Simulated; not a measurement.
[The picture that belongs here is missing.]

The Np⁸⁵⁺ ion in the configuration [He] 2s2 2p4 (high spin). The calculation used the in-house radial solver at this level: scalar-relativistic Kohn-Sham, PBE, spin-polarised, spherical densities, finite nucleus.

The plot shows the radial probability densities P² of 2p up, 1s up and 2s up, each times its occupation.

> Read the plot.

1s up: outer maximum at 0.00797 bohr, ⟨r⟩ = 0.0134 bohr, 0 nodes, eigenvalue −129.0 keV; 2p up: outer maximum at 0.0399 bohr, ⟨r⟩ = 0.0512 bohr, 0 nodes, eigenvalue −27.70 keV; 2s up: outer maximum at 0.0469 bohr, ⟨r⟩ = 0.0552 bohr, 1 node, eigenvalue −31.46 keV.

The run behind this took 0.11 s (wall time) on one thread (processor not recorded).
